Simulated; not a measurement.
# Ta35SiN59 at 2 levels of theory: results, times and hardware

The system is a supercell of composition Ta35SiN59. A run at the r²SCAN level (95 atoms, 1×1×1 k mesh) finished in 20 s, on 8 threads of an AMD EPYC 7R13 (Zen 3). Every run below took under a minute.

Cell: 95 atoms, edges of 11.632, 10.924 and 10.235 Å, angles of 90°, 90° and 110.8°, 12.80 Å³ per atom. Single points with forces, run with an electronic-structure code. Settings: a 1×1×1 k mesh; no spin polarisation. Each one ran with 8 threads of an AMD EPYC 7R13 (Zen 3).
- PBEsol (plane waves to 420 eV with PAW (an earlier set); started from an earlier run): 6.3 s; gap 0.29 eV, largest force 0.016 eV/Å
- r²SCAN (plane waves to 500 eV with PAW (an earlier set)): 20 s; gap 0.29 eV, largest force 0.292 eV/Å

No cost ratio is given, since the runs differ in settings.

The r²SCAN run was launched with `dft run input.yaml --threads 8 --pin off --max-ram 19783MiB --backend cpu --events-out ev --progress --plain --runs-dir out`.

Times are wall-clock times, each measured once on a shared host, where other jobs can slow it. The times of the program are those of a development build of December 2026. Gaps lie between the cell's highest filled and lowest empty level on the k mesh. The results hold for the settings shown, and need not be converged.
